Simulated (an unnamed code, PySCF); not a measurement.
The cost of calculations on C6H7OP

C6H7OP (SMILES COc1ccccp1) has 15 atoms, and is taken here as neutral and with spin multiplicity 1. A run at the CCSD(T)/def2-SVP level (151 basis functions) took 43 s in the unnamed code, on 4 threads of an Arm Neoverse V1.

Neighbour distances: C–P 1.75 to 1.77 Å, C–O 1.35 to 1.41 Å, C–C 1.39 to 1.40 Å, C–H 1.09 to 1.10 Å. Single points, run with the unnamed code. Each run used 4 threads of an Arm Neoverse V1.

Method   Basis                       Energy (hartree)  Correlation energy (hartree)  Wall time  Notes
MP2      def2-TZVPP (357 functions)  −648.31876        −1.34475                      14 s       12 frozen orbitals
CCSD(T)  def2-SVP (151 functions)    −647.70549        −1.19314                      43 s       12 frozen orbitals

No ratio is drawn from the two times, since the runs differ in settings.

Another geometry was used too. Neighbour distances: C–P 1.74 to 1.77 Å, C–O 1.35 to 1.40 Å, C–C 1.39 to 1.40 Å, C–H 1.09 to 1.10 Å. TDDFT calculation with polarisability, run with PySCF 2.14.0 (with in-house routines). Settings: def2-SVPD (223 functions); density fitting; continuum solvent, dichloromethane; CAM-B3LYP (6 singlets). Result: lowest singlet excitation 4.42 eV, HOMO–LUMO gap 7.42 eV.

Another geometry was used too. Neighbour distances: C–P 1.73 to 1.76 Å, C–O 1.36 to 1.40 Å, C–C 1.38 to 1.39 Å, C–H 1.08 to 1.10 Å. Single point, run with the unnamed code. Settings: def2-SVP (151 functions); no search from other starts. r²SCAN-D4 took 2.2 s on 4 threads of an Arm Neoverse V1. Result: energy −648.87183 hartree.

The CCSD(T)/def2-SVP run was launched with:
    dft run input.yaml --threads 4 --pin off --max-ram 7830MiB --events-out events.jsonl --progress --plain --runs-dir runs

Times are wall-clock times, each measured once on a shared host, where other jobs can slow it. The unnamed code was a development build of December 2026, and later builds may differ in speed. Unless noted, its times include a search for a lower state from other starts. Results belong to these settings; their convergence is not shown here.
